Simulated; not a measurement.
# How long does r²SCAN take for C3H11NSSi2?

C3H11NSSi2 (SMILES N[SiH2]S[SiH2]C1CC1) has 18 atoms, and is taken here as neutral and with spin multiplicity 1. A run at the r²SCAN-D4/def2-SVP level (165 basis functions) took 3.3 s, on 4 threads of an Arm Neoverse V1. Every run below took under ten seconds.

Neighbour distances include: Si–S 2.14 to 2.17 Å, Si–N 1.72 Å, Si–C 1.88 Å, C–C 1.49 to 1.50 Å. Single points, computed with an electronic-structure code. Each one ran with 4 threads of an Arm Neoverse V1.

| Method | Basis | Energy (hartree) | Wall time | Notes |
| --- | --- | --- | --- | --- |
| r²SCAN-D4 | def2-SVP (165 functions) | −1152.30281 | 3.3 s | no search from other starts |
| HF | STO-3G (58 functions) | −1136.78953 | 0.28 s |  |

No cost ratio is given, since the runs differ in settings.

The r²SCAN-D4/def2-SVP run was launched with `dft run input.yaml --threads 4 --pin off --max-ram 7830MiB --events-out events.jsonl --progress --plain --runs-dir runs`.

Times are wall-clock times, each measured once on a host shared with other jobs, which makes it rough. The program was a development build of December 2026, and later builds may differ in speed. Unless noted, its times include a search for a lower state from other starts. Results belong to these settings; their convergence is not shown here.
